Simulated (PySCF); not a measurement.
# What HF and PBE0 cost for CH3BrNSi

CH3BrNSi (SMILES [CH]=N[SiH2]Br) has 7 atoms, and is taken here as neutral and with spin multiplicity 2. A run at the PBE0-D3(BJ)/def2-TZVP level (165 basis functions) needed 8.2 s in PySCF, on 1 thread of an AMD EPYC 9R45 (Zen 5).

Neighbour distances include: Si–Br 2.22 Å, Si–N 1.75 Å, C–N 1.23 Å, Si–H 1.48 to 1.49 Å. Single points, run with PySCF 2.14.0 (with in-house routines). Settings: unrestricted; density fitting. Each run used 1 thread of an AMD EPYC 9R45 (Zen 5).

| Method | Basis | Energy (hartree) | Dipole (D) | Wall time |
| --- | --- | --- | --- | --- |
| HF | def2-TZVPD (201 functions) | −2955.46516 | 1.92 | 6.0 s |
| PBE0-D3(BJ) | def2-TZVP (165 functions) | −2957.81121 | 1.27 | 8.2 s |

No ratio is drawn from the two times, since the runs differ in settings.

Times are wall-clock times, each measured once on a shared host, where other jobs can slow it. The results hold for the settings shown, and need not be converged.
